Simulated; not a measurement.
# Timings for AlH6O3: PBE, B3LYP and more

AlH6O3 has 10 atoms, and is taken here as neutral and with spin multiplicity 2. A geometry optimisation at the B3LYP-D4/def2-TZVPP level (219 basis functions) took 98 s, on 4 threads of an Arm Neoverse N1.

Neighbour distances at the start: Al–O 1.82 to 1.97 Å, Al–H 1.63 Å, O–H 0.97 to 1.06 Å. No bond of normal length joins AlH4O2 and H2O, which come within 1.47 Å. Geometry optimisations, run with an electronic-structure code. Settings: unrestricted.

| Method | Basis | Energy (hartree) | Dipole (D) | Wall time | Hardware |
| --- | --- | --- | --- | --- | --- |
| PBE-D4 | def2-SVP (90 functions) | −471.12281 | 2.72 | 6.1 s | 4 threads, AMD EPYC 7R13 (Zen 3) |
| r²SCAN-D4 | def2-TZVPP (219 functions) | −471.74338 | 3.04 | 2.2 min | 4 threads, Arm Neoverse N1 |
| HF | 6-31G* (76 functions) | −470.00945 | 2.88 | 11 s | 4 threads, AMD EPYC 7R13 (Zen 3) |
| B3LYP-D4 | def2-TZVPP (219 functions) | −471.91768 | 2.87 | 98 s | 4 threads, Arm Neoverse N1 |
| PBE0-D4 | def2-TZVPP (219 functions) | −471.52406 | 2.97 | 60 s | 4 threads, Arm Neoverse V2 |

No ratio to PBE-D4/def2-SVP is drawn for r²SCAN-D4/def2-TZVPP, B3LYP-D4/def2-TZVPP or PBE0-D4/def2-TZVPP, since the runs differ in hardware and settings.

The B3LYP-D4/def2-TZVPP run was launched with `dft run input.yaml --threads 4 --pin off --max-ram 10240MiB --backend cpu --events-out ev --progress --plain --runs-dir out`.

Times are wall-clock times, each measured once on a shared host, where other jobs can slow it. The times of the program are those of a development build of December 2026. Unless noted, its times include a search for a lower state from other starts. The results hold for the settings shown, and need not be converged.
